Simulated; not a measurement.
# Timings for CoB6: PBE, MP2 and more

CoB6 has 7 atoms, and is taken here with a charge of −1 and with spin multiplicity 1. A run at the MP2/def2-TZVPD level (270 basis functions) finished in 86 s, on 4 threads of an Arm Neoverse V1, building on an earlier run.

Neighbour distances: Co–B 1.77 Å, B–B 1.56 to 1.95 Å. Single points, computed with an electronic-structure code. Settings: def2-TZVPD (270 functions); no search from other starts; started from an earlier run. Each one ran with 4 threads of an Arm Neoverse V1.

| Method | Energy (hartree) | Correlation energy (hartree) | HOMO–LUMO gap (eV) | Wall time | Notes |
| --- | --- | --- | --- | --- | --- |
| BLYP-D4 | −1531.77949 | – | 0.54 | 4.8 s |  |
| PBE-D4 | −1531.29377 | – | 0.48 | 5.5 s | also forces |
| r²SCAN-D4 | −1531.60269 | – | 0.69 | 9.5 s |  |
| HF | −1528.98580 | – | 4.66 | 23 s |  |
| PBE0-D4 | −1531.22135 | – | 2.26 | 9.5 s |  |
| ωB97X-V | −1531.42428 | – | 6.00 | 53 s |  |
| MP2 | −1530.30813 | −1.32231 | – | 86 s | 11 frozen orbitals |

No ratio to PBE-D4 is drawn for the higher levels, since the runs differ in settings.

The MP2 run was launched with `dft run in.yaml --threads 4 --pin off --events-out ev --progress --plain --max-ram 4787MiB`.

Each time is the wall time of a single run on a host shared with other jobs, which makes it rough. The times of the program are those of a development build of December 2026. Results belong to these settings; their convergence is not shown here.
